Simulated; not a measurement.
# What LDA and CCSD(T) cost for C2H9NSSi

C2H9NSSi (SMILES CN[SiH](C)S) has 14 atoms, and is taken here as neutral and with spin multiplicity 1. A run at the CCSD(T)/def2-TZVPP level (303 basis functions) needed 14 min, on 4 threads of an Arm Neoverse V1.

Neighbour distances include: Si–S 2.15 Å, Si–N 1.71 Å, Si–C 1.86 Å, C–N 1.45 Å. Single points, computed with an electronic-structure code. Hardware for each run: 4 threads of an Arm Neoverse V1.

| Method | Basis | Energy (hartree) | Correlation energy (hartree) | HOMO–LUMO gap (eV) | Dipole (D) | Wall time | Notes |
| --- | --- | --- | --- | --- | --- | --- | --- |
| LDA | def2-TZVPP (303 functions) | −820.44307 | – | 5.10 | – | 1.8 s |  |
| BLYP-D4 | def2-TZVPP (303 functions) | −824.14938 | – | 5.13 | – | 3.0 s |  |
| B97M-V | def2-TZVPP (303 functions) | −824.02658 | – | 5.72 | – | 13 s |  |
| r²SCAN-D4 | def2-TZVPP (303 functions) | −824.07468 | – | 5.80 | 1.65 | 6.5 s | also forces |
| BHLYP-D4 | def2-TZVPP (303 functions) | −824.13545 | – | 9.50 | – | 4.6 s |  |
| HSE06-D4 | def2-TZVPP (303 functions) | −823.76874 | – | 6.63 | – | 4.6 s |  |
| PBE0-D4 | def2-TZVPP (303 functions) | −823.79168 | – | 7.41 | – | 4.3 s |  |
| B2PLYP | def2-TZVPP (303 functions) | −823.83528 | – | – | – | 8.5 s | 13 frozen orbitals |
| MP2 | def2-QZVPP (581 functions) | −822.99469 | −0.93406 | – | – | 37 s | 13 frozen orbitals |
| RPA@PBE | def2-TZVPP (303 functions) | −823.45888 | −1.48385 | – | – | 7.5 s | 13 frozen orbitals |
| CCSD(T) | def2-TZVPP (303 functions) | −823.00408 | −0.97061 | – | – | 14 min | 13 frozen orbitals |

At the same numerical settings on the same kind of machine, B2PLYP/def2-TZVPP took about 4.7 times as long as LDA/def2-TZVPP, RPA@PBE/def2-TZVPP about 4.2 times and CCSD(T)/def2-TZVPP about 480 times. No ratio to LDA/def2-TZVPP is drawn for r²SCAN-D4/def2-TZVPP or MP2/def2-QZVPP, since the runs differ in settings.

The CCSD(T)/def2-TZVPP run was launched with `dft run in.yaml --threads 4 --pin off --events-out ev --progress --plain --max-ram 10444MiB`.

Each time is the wall time of a single run on a shared host, where other jobs can slow it. The program was a development build of December 2026, and later builds may differ in speed. Unless noted, its times include a search for a lower state from other starts. The results hold for the settings shown, and need not be converged.
